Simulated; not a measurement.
# SnSiNHCl at 2 levels of theory: results, times and hardware

SnSiNHCl (SMILES [SiH]=[N][Sn][Cl]) has 5 atoms, and is taken here as neutral and with spin multiplicity 2. A run at the r²SCAN-D4/def2-SVP level (81 basis functions) needed 4.2 s, on 1 thread of an Intel Xeon at 2.7 GHz. Every run below took under a minute.

Neighbour distances: Sn–Cl 2.40 Å, Sn–N 2.05 Å, Si–N 1.62 Å, Si–H 1.47 Å. Single points, computed with an electronic-structure code. Settings: unrestricted. Each run used 1 thread of an Intel Xeon at 2.7 GHz.

| Method | Basis | Energy (hartree) | Wall time | Notes |
| --- | --- | --- | --- | --- |
| r²SCAN-D4 | def2-SVP (81 functions) | −1019.06239 | 4.2 s | no search from other starts; core potential |
| HF | STO-3G (51 functions) | −6757.77677 | 13 s |  |

No ratio is drawn from the two times, since the runs differ in settings. ⟨S²⟩ of the unrestricted determinant reaches 1.10, against 0.75 for a pure spin state.

The r²SCAN-D4/def2-SVP run was launched with `dft run input.yaml --threads 1 --pin off --max-ram 2610MiB --events-out events.jsonl --progress --plain --runs-dir runs`.

Times are wall-clock times, each measured once on a shared host, where other jobs can slow it. The program was a development build of December 2026, and later builds may differ in speed. Unless noted, its times include a search for a lower state from other starts. The results hold for the settings shown, and need not be converged.
